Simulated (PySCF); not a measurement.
# C9H18OSi at 3 levels of theory: results, times and hardware

C9H18OSi (SMILES C=C[Si](C)(C=C)CCCCO) has 29 atoms, and is taken here as neutral and with spin multiplicity 1. An NMR calculation at the B3LYP/pcSseg-1 level (284 basis functions) needed 1.9 min in PySCF, on 1 thread of an Intel Xeon Platinum 8259CL (Cascade Lake). Every run below took under five minutes.

Neighbour distances include: Si–C 1.89 to 1.91 Å, C–O 1.41 Å, C–C 1.32 to 1.53 Å, O–H 0.96 Å. NMR calculations, computed with PySCF 2.14.0 (with in-house routines). Settings: pcSseg-1 (284 functions); density fitting. Each run used 1 thread of an Intel Xeon Platinum 8259CL (Cascade Lake).
- PBE: 3.3 min; mean C shielding 101.3 ppm, mean H shielding 28.69 ppm, HOMO–LUMO gap 4.46 eV
- B3LYP: 1.9 min; mean C shielding 100.2 ppm, mean H shielding 28.95 ppm, HOMO–LUMO gap 6.56 eV
- PBE0: 3.1 min; mean C shielding 106.0 ppm, mean H shielding 28.80 ppm, HOMO–LUMO gap 7.00 eV

No ratio to PBE is drawn for B3LYP or PBE0, because of possibly different loads on the hosts. A busy host probably lengthened the run of PBE0.

Times are wall-clock times, each measured once on a shared host, where other jobs can slow it. Results belong to these settings; their convergence is not shown here.
